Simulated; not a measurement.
How long does r²SCAN take for C4H9LiO?

C4H9LiO (SMILES [Li][O]CCCC) has 15 atoms, and is taken here as neutral and with spin multiplicity 1. A run at the r²SCAN-D4/def2-SVP level (124 basis functions) finished in 3.0 s, on 2 threads of an Intel Xeon at 2.7 GHz. Every run below took under ten seconds.

Neighbour distances: C–O 1.38 Å, C–C 1.52 to 1.54 Å, Li–O 1.54 Å, C–H 1.09 to 1.10 Å. Single points, run with an electronic-structure code. Each run used 2 threads of an Intel Xeon at 2.7 GHz.

Method     Basis                     Energy (hartree)  Wall time  Notes
r²SCAN-D4  def2-SVP (124 functions)  −240.29384        3.0 s      no search from other starts
HF         STO-3G (39 functions)     −236.09229        0.65 s

No ratio is drawn from the two times, since the runs differ in settings.

The r²SCAN-D4/def2-SVP run was launched with:
    dft run input.yaml --threads 2 --pin off --max-ram 4350MiB --events-out events.jsonl --progress --plain --runs-dir runs

Times are wall-clock times, each measured once on a host shared with other jobs, which makes it rough. The program was a development build of December 2026, and later builds may differ in speed. Unless noted, its times include a search for a lower state from other starts. Results belong to these settings; their convergence is not shown here.
